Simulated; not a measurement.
The cost of calculations on MoBr6

The system is a crystal of composition MoBr6. A run at the r²SCAN level (14 atoms, 6×6×4 k mesh) finished in 51 s, on 1 thread of an Intel Xeon 6975P-C (Granite Rapids). Every run below took under a minute.

Cell: 14 atoms, space group P-31c, edges of 6.800, 6.800 and 11.995 Å, angles of 90°, 90° and 120°, 34.31 Å³ per atom. Single points with forces and stress, run with an electronic-structure code. Settings: no spin polarisation. Hardware for each run: 1 thread of an Intel Xeon 6975P-C (Granite Rapids).

Method  Basis        k mesh  Gap (eV)  Pressure (GPa)  Largest force (eV/Å)  Wall time
PBE     PAW, 420 eV  3×3×1   0.55      0.0             0.019                 3.9 s
r²SCAN  PAW, 500 eV  6×6×4   0.69      −1.0            0.123                 51 s

No cost ratio is given, since the runs differ in settings.

The r²SCAN run was launched with:
    dft run input.yaml --threads 1 --pin off --max-ram 2560MiB --backend cpu --events-out ev --progress --plain --runs-dir out

Times are wall-clock times, each measured once on a shared host, where other jobs can slow it. The times of the program are those of a development build of December 2026. Gaps are read on the k mesh, which can miss the band edges. The results hold for the settings shown, and need not be converged.
